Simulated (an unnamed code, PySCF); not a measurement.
# BSiPNH7 at 13 levels of theory: results, times and hardware

BSiPNH7 (SMILES B[SiH](N)P) has 11 atoms, and is taken here as neutral and with spin multiplicity 1. A run at the CCSD(T)/def2-TZVPP level (244 basis functions) needed 9.5 min in the unnamed code, on 2 threads of an Arm Neoverse V1.

Neighbour distances include: Si–P 2.32 Å, Si–N 1.71 Å, B–Si 1.94 Å, P–H 1.42 to 1.46 Å. Single points, computed with the unnamed code. Each one ran with 2 threads of an Arm Neoverse V1.

| Method | Basis | Energy (hartree) | Correlation energy (hartree) | HOMO–LUMO gap (eV) | Dipole (D) | Wall time | Notes |
| --- | --- | --- | --- | --- | --- | --- | --- |
| LDA | def2-TZVPP (244 functions) | −711.50577 | – | 4.02 | – | 2.0 s |  |
| BLYP-D4 | def2-TZVPP (244 functions) | −714.67484 | – | 4.10 | – | 3.4 s |  |
| B97M-V | def2-TZVPP (244 functions) | −714.55033 | – | 4.61 | – | 17 s |  |
| r²SCAN-D4 | def2-TZVPP (244 functions) | −714.60685 | – | 4.60 | 1.78 | 8.0 s | also forces |
| HSE06-D4 | def2-TZVPP (244 functions) | −714.34068 | – | 5.27 | – | 5.5 s |  |
| LC-ωPBE | def2-TZVPP (244 functions) | −714.45650 | – | 10.62 | – | 4.2 s |  |
| PBE0-D4 | def2-TZVPP (244 functions) | −714.36008 | – | 6.03 | – | 4.6 s |  |
| B2PLYP | def2-TZVPP (244 functions) | −714.38135 | – | – | – | 9.0 s | 12 frozen orbitals |
| MP2 | def2-QZVPP (464 functions) | −713.60053 | −0.65966 | – | – | 35 s | 12 frozen orbitals |
| RPA@PBE | def2-TZVPP (244 functions) | −713.95725 | −1.09289 | – | – | 8.0 s | 12 frozen orbitals |
| CCSD(T) | def2-TZVPP (244 functions) | −713.61714 | −0.69932 | – | – | 9.5 min | 12 frozen orbitals |

At the same numerical settings on the same kind of machine, B2PLYP/def2-TZVPP took about 4.5 times as long as LDA/def2-TZVPP, RPA@PBE/def2-TZVPP about 4.0 times and CCSD(T)/def2-TZVPP about 290 times. No ratio to LDA/def2-TZVPP is drawn for r²SCAN-D4/def2-TZVPP or MP2/def2-QZVPP, since the runs differ in settings.

Neighbour distances include: Si–P 2.32 Å, Si–N 1.71 Å, B–Si 1.94 Å, P–H 1.42 to 1.46 Å. Single points, run with PySCF 2.14.0. Each run used 1 thread of an Intel Xeon at 2.7 GHz.

| Method | Basis | Energy (hartree) | Correlation energy (hartree) | HOMO–LUMO gap (eV) | Dipole (D) | Notes |
| --- | --- | --- | --- | --- | --- | --- |
| HF | def2-SVP (99 functions) | −712.59618 | – | 12.05 | 1.68 | also forces |
| PBE0 | def2-SVP (99 functions) | −714.03125 | – | 6.20 | 1.76 | also forces |
| B2PLYP | cc-pVTZ (226 functions) | −714.38272 | – | – | – | 12 frozen orbitals |
| CCSD(T) | 6-31+G* (94 functions) | −713.32475 | −0.51077 | – | – | 12 frozen orbitals |

The CCSD(T)/def2-TZVPP run was launched with `dft run in.yaml --threads 2 --pin off --events-out ev --progress --plain --max-ram 4352MiB`.

Times are wall-clock times, each measured once on a host shared with other jobs, which makes it rough. The times of the unnamed code are those of a development build of December 2026. Unless noted, its times include a search for a lower state from other starts. Results belong to these settings; their convergence is not shown here.
